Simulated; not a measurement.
# The cost of calculations on GaBSiH3Cl

GaBSiH3Cl (SMILES B[SiH-][Ga+][Cl]) has 7 atoms, and is taken here as neutral and with spin multiplicity 3, which need not be its ground state. A run at the r²SCAN-D4/def2-SVP level (97 basis functions) finished in 5.4 s, on 1 thread of an Intel Xeon Platinum 8259CL (Cascade Lake). Every run below took under a minute.

Neighbour distances include: Ga–Cl 2.18 Å, Ga–Si 2.75 Å, B–Si 1.91 Å, Si–H 1.51 Å. Single points, computed with an electronic-structure code. Settings: unrestricted. Hardware for each run: 1 thread of an Intel Xeon Platinum 8259CL (Cascade Lake).
- r²SCAN-D4 (def2-SVP, 97 functions; no search from other starts): 5.4 s; energy −2700.57821 hartree
- HF (STO-3G, 44 functions): 11 s; energy −2667.25775 hartree

No ratio is drawn from the two times, since the runs differ in settings. ⟨S²⟩ of the unrestricted determinant reaches 2.29, against 2.00 for a pure spin state.

The r²SCAN-D4/def2-SVP run was launched with `dft run input.yaml --threads 1 --pin off --max-ram 2610MiB --events-out events.jsonl --progress --plain --runs-dir runs`.

Times are wall-clock times, each measured once on a shared host, where other jobs can slow it. The times of the program are those of a development build of December 2026. Unless noted, its times include a search for a lower state from other starts. Results belong to these settings; their convergence is not shown here.
